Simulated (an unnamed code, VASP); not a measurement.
# How long does HSE06 take for CuIn26P27?

The system is a supercell of composition CuIn26P27 with a charge of −1 per cell. A run at the HSE06 level (54 atoms, 1×1×1 shifted k mesh) took 1.9 min in the unnamed code, on one NVIDIA H100 GPU and 2 threads of an AMD EPYC 7R13 (Zen 3), building on an earlier run.

Cell: 54 atoms, edges of 12.533 Å, angles of 60°, 25.78 Å³ per atom. Single points with forces, computed with the unnamed code. Settings: spin-polarised; total moment held. Each run used one NVIDIA H100 GPU and 2 threads of an AMD EPYC 7R13 (Zen 3).
- r²SCAN (plane waves to 500 eV with PAW (an earlier set); 2×2×2 shifted mesh): 24 s; no gap, largest force 0.130 eV/Å, net moment 1.00 μB
- HSE06 (plane waves to 420 eV with PAW (an earlier set); 1×1×1 shifted mesh; started from an earlier run; also populations, field gradients and analysis of states): 1.9 min; largest force 0.552 eV/Å

No ratio is drawn from the two times, since the runs differ in settings. At one k point in this cell, the results of HSE06 may be off.

Another structure of this composition: 54 atoms, edges of 12.433 Å, angles of 60°, 25.17 Å³ per atom. Single point with forces, stress, populations and fields on a grid, run with VASP 6.6.1. Settings: plane waves to 520 eV with PAW (Cu, In_d, P); a 1×1×1 k mesh; spin-polarised; PBE. Result: no gap, largest force 0.168 eV/Å, net moment 0.98 μB.

Times are wall-clock times, each measured once on a host shared with other jobs, which makes it rough. Other jobs may have used the GPU too. The times of the unnamed code are those of a development build of December 2026. With spin, its times can include a search for a lower state. The 1×1×1 mesh is coarse, and a denser one would cost more. The results hold for the settings shown, and need not be converged.
